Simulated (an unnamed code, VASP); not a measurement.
# Nb2NiSe5 at 2 levels of theory: results, times and hardware

The system is a crystal of composition Nb2NiSe5. A run at the r²SCAN level (16 atoms, 9×5×2 k mesh) needed 5.0 min in the unnamed code, on 1 thread of an Arm Neoverse V1, building on an earlier run.

Cell: 16 atoms, space group P2/c, edges of 3.441, 5.855 and 15.529 Å, angles of 90°, 90.5° and 90°, 19.55 Å³ per atom. Single point with forces, stress, DOS, populations and fields on a grid, computed with the unnamed code. Settings: plane waves to 500 eV with PAW; a 9×5×2 k mesh; no spin polarisation; started from an earlier run. r²SCAN took 5.0 min on 1 thread of an Arm Neoverse V1. Result: no gap, pressure 6.7 GPa, largest force 0.482 eV/Å.

Another cell: 16 atoms, space group P2/c, edges of 3.447, 5.867 and 15.559 Å, angles of 90°, 90.5° and 90°, 19.67 Å³ per atom. Single point with forces and stress, run with VASP 6.6.1. Settings: plane waves to 600 eV with PAW (Nb_sv, Ni, Se); a 9×5×2 k mesh; no spin polarisation; PBE with 1 MPI rank on an Intel Xeon (Emerald Rapids). Result: no gap, pressure 7.0 GPa, largest force 0.477 eV/Å.

The r²SCAN run was launched with `dft run input.yaml --threads 1 --pin off --max-ram 2560MiB --backend cpu --events-out ev --progress --plain --runs-dir out`.

Each time is the wall time of a single run on a shared host, where other jobs can slow it. The times of the unnamed code are those of a development build of December 2026. The results hold for the settings shown, and need not be converged.
